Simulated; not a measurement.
# CH3ClF2: results and run times by method

CH3ClF2 (SMILES Cl.FCF) has 7 atoms, and is taken here as neutral and with spin multiplicity 1. A run at the CCSD(T)/def2-TZVPPD level (219 basis functions) needed 63 s, on 4 threads of an Arm Neoverse V2.

Neighbour distances: C–F 1.35 to 1.36 Å, Cl–H 1.28 Å, C–H 1.09 Å. No bond of normal length joins HCl and CH2F2, which come within 2.11 Å. Single points, run with an electronic-structure code. Each one ran with 4 threads of an Arm Neoverse V2.

| Method | Basis | Energy (hartree) | Correlation energy (hartree) | HOMO–LUMO gap (eV) | Wall time | Notes |
| --- | --- | --- | --- | --- | --- | --- |
| BLYP-D4 | def2-TZVPPD (219 functions) | −699.88709 | – | – | 1.4 s |  |
| PBE-D4 | def2-TZVPPD (219 functions) | −699.48955 | – | – | 1.1 s |  |
| B97M-V | def2-TZVPPD (219 functions) | −699.72278 | – | – | 5.5 s |  |
| r²SCAN-D4 | def2-TZVPPD (219 functions) | −699.77914 | – | – | 2.4 s |  |
| HF | STO-3G (27 functions) | −689.76357 | – | – | 0.10 s |  |
| HSE06-D4 | def2-TZVPPD (219 functions) | −699.51090 | – | – | 1.6 s |  |
| PBE0-D4 | def2-TZVPPD (219 functions) | −699.52913 | – | 9.50 | 2.2 s |  |
| ωB97M-V | def2-TZVPPD (219 functions) | −699.82115 | – | – | 4.7 s |  |
| B2PLYP | def2-TZVPPD (219 functions) | −699.64769 | – | – | 2.9 s | 8 frozen orbitals |
| MP2 | def2-QZVPPD (373 functions) | −699.09030 | −0.95738 | – | 10 s | 8 frozen orbitals |
| CCSD(T) | def2-TZVPPD (219 functions) | −699.05434 | −0.94347 | – | 63 s | 8 frozen orbitals |

On like hardware and at like settings, ωB97M-V/def2-TZVPPD took about 4.1 times as long as PBE-D4/def2-TZVPPD, B2PLYP/def2-TZVPPD about 2.5 times and CCSD(T)/def2-TZVPPD about 55 times. No ratio to PBE-D4/def2-TZVPPD is drawn for MP2/def2-QZVPPD, since the runs differ in settings.

The CCSD(T)/def2-TZVPPD run was launched with `dft run in.yaml --threads 4 --pin off --events-out ev --progress --plain --max-ram 9574MiB`.

Each time is the wall time of a single run on a host shared with other jobs, which makes it rough. The times of the program are those of a development build of December 2026. Unless noted, its times include a search for a lower state from other starts. Results belong to these settings; their convergence is not shown here.
